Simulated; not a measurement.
# Si5Cl3 at 3 levels of theory: results, times and hardware

Si5Cl3 has 8 atoms, and is taken here with a charge of −1 and with spin multiplicity 3, which need not be its ground state. A run at the PBE0-D4/def2-SVP level (144 basis functions) took 12 s, on 4 threads of an Intel Xeon Platinum 8488C (Sapphire Rapids). Every run below took under a minute.

Neighbour distances: Si–Cl 2.12 to 2.17 Å, Si–Si 2.31 to 2.49 Å. Single points, computed with an electronic-structure code. Settings: def2-SVP (144 functions); unrestricted; no search from other starts. Each one ran with 4 threads of an Intel Xeon Platinum 8488C (Sapphire Rapids).
- PBE-D4 (started from an earlier run): 4.7 s; energy −2826.03261 hartree
- r²SCAN-D4 (started from an earlier run): 13 s; energy −2827.09720 hartree
- PBE0-D4: 12 s; energy −2826.26081 hartree

No ratio to PBE-D4 is drawn for r²SCAN-D4 or PBE0-D4, because of different settings or a start from an earlier run. The highest filled level lies above zero in at least one run, where the extra charge is then held only by the finite basis.

The PBE0-D4 run was launched with `dft run in.yaml --threads 4 --pin off --events-out ev --progress --plain --max-ram 4787MiB`.

Times are wall-clock times, each measured once on a shared host, where other jobs can slow it. The times of the program are those of a development build of December 2026. Results belong to these settings; their convergence is not shown here.
